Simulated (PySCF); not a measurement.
# C2H3FNa at 6 levels of theory: results, times and hardware

C2H3FNa has 7 atoms, and is taken here with a charge of +1 and with spin multiplicity 1. A run at the PBE0-D3(BJ)/def2-TZVP level (143 basis functions) took 2.6 s in PySCF, on 1 thread of an Arm Neoverse V1. Every run below took under a minute.

Neighbour distances: Na–F 2.13 Å, C–F 1.39 Å, C–C 1.32 Å, C–H 1.09 Å. Single points, run with PySCF 2.14.0 (with in-house routines). Settings: def2-TZVP (143 functions); density fitting. Each run used 1 thread of an Arm Neoverse V1.
- BLYP-D3(BJ): 6.5 s; energy −339.97678 hartree, HOMO–LUMO gap 4.04 eV
- BP86-D3(BJ): 6.6 s; energy −340.01587 hartree, HOMO–LUMO gap 4.79 eV
- M06-L: 11 s; energy −339.98255 hartree, HOMO–LUMO gap 4.90 eV
- LC-ωPBE: 7.0 s; energy −339.83222 hartree, HOMO–LUMO gap 10.57 eV
- PBE0-D3(BJ): 2.6 s; energy −339.71683 hartree, HOMO–LUMO gap 6.33 eV
- ωB97X-D3(BJ): 3.2 s; energy −340.06710 hartree, HOMO–LUMO gap 10.11 eV

With matching settings and hardware, ωB97X-D3(BJ) took about 0.49 times as long as BLYP-D3(BJ). A ratio under one can come from fewer iterations or a quieter host. No ratio to BLYP-D3(BJ) is drawn for M06-L or PBE0-D3(BJ), because of different settings or a very short run.

Each time is the wall time of a single run on a shared host, where other jobs can slow it. Results belong to these settings; their convergence is not shown here.
